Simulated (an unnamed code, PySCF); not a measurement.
# Timings for SiHCl3: PBE, CCSD(T) and more

SiHCl3 has 5 atoms, and is taken here as neutral and with spin multiplicity 1. A run at the CCSD(T)/def2-TZVPP level (182 basis functions) needed 35 s in the unnamed code, on 2 threads of an Intel Xeon Platinum 8488C (Sapphire Rapids).

Neighbour distances: Si–Cl 2.08 to 2.11 Å, Cl–H 1.28 Å. No bond of normal length joins SiCl2 and HCl, which come within 2.91 Å. Single points, computed with the unnamed code. Hardware for each run: 2 threads of an Intel Xeon Platinum 8488C (Sapphire Rapids).

| Method | Basis | Energy (hartree) | Correlation energy (hartree) | HOMO–LUMO gap (eV) | Wall time | Notes |
| --- | --- | --- | --- | --- | --- | --- |
| LDA | def2-TZVPP (182 functions) | −1665.20008 | – | – | 1.1 s |  |
| PBE-D4 | def2-TZVPP (182 functions) | −1670.11582 | – | – | 1.4 s |  |
| B97M-V | def2-TZVPP (182 functions) | −1670.38650 | – | – | 5.0 s |  |
| r²SCAN-D4 | def2-TZVPP (182 functions) | −1670.69966 | – | – | 2.6 s |  |
| B3LYP-D4 | def2-TZVPP (182 functions) | −1670.89362 | – | – | 2.7 s |  |
| PBE0-D4 | def2-TZVPP (182 functions) | −1670.24748 | – | 5.09 | 2.7 s |  |
| ωB97M-V | def2-TZVPP (182 functions) | −1670.73730 | – | – | 6.0 s |  |
| B2PLYP | def2-TZVPP (182 functions) | −1670.30900 | – | – | 5.5 s | 20 frozen orbitals |
| MP2 | def2-QZVPP (310 functions) | −1668.93098 | −0.75224 | – | 11 s | 20 frozen orbitals |
| RPA@PBE | def2-TZVPP (182 functions) | −1669.22231 | −1.14248 | – | 3.7 s | 20 frozen orbitals |
| CCSD(T) | def2-TZVPP (182 functions) | −1668.90551 | −0.77375 | – | 35 s | 20 frozen orbitals |

On like hardware and at like settings, B2PLYP/def2-TZVPP took about 3.8 times as long as PBE-D4/def2-TZVPP, RPA@PBE/def2-TZVPP about 2.6 times and CCSD(T)/def2-TZVPP about 24 times. No ratio to PBE-D4/def2-TZVPP is drawn for MP2/def2-QZVPP, since the runs differ in settings.

Another geometry was used too. Neighbour distances: Si–Cl 2.04 to 2.52 Å, Cl–H 1.57 Å, Si–H 1.64 Å. The geometry comes from a search for a transition state. Single points, computed with PySCF 2.14.0. Settings: def2-TZVPP (182 functions); density fitting. Each one ran with 2 threads of an Intel Xeon Platinum 8488C (Sapphire Rapids).

| Method | Energy (hartree) | Correlation energy (hartree) | HOMO–LUMO gap (eV) | Dipole (D) | Notes |
| --- | --- | --- | --- | --- | --- |
| PBE-D4 | −1670.09990 | – | 3.26 | 1.19 |  |
| r²SCAN-D4 | −1670.68383 | – | 3.56 | 1.28 |  |
| B3LYP-D4 | −1670.86771 | – | 4.61 | 1.40 |  |
| B2PLYP | −1670.28171 | – | – | – | 20 frozen orbitals |
| MP2 | −1668.78799 | −0.70564 | – | – | 20 frozen orbitals |
| CCSD(T) | −1668.87627 | −0.79393 | – | – | 20 frozen orbitals |

MP2 gives 89 % of the correlation energy of CCSD(T).

The CCSD(T)/def2-TZVPP (unnamed code) run was launched with `dft run in.yaml --threads 2 --pin off --events-out ev --progress --plain --max-ram 4352MiB`.

Each time is the wall time of a single run on a shared host, where other jobs can slow it. The unnamed code was a development build of December 2026, and later builds may differ in speed. Unless noted, its times include a search for a lower state from other starts. Results belong to these settings; their convergence is not shown here.
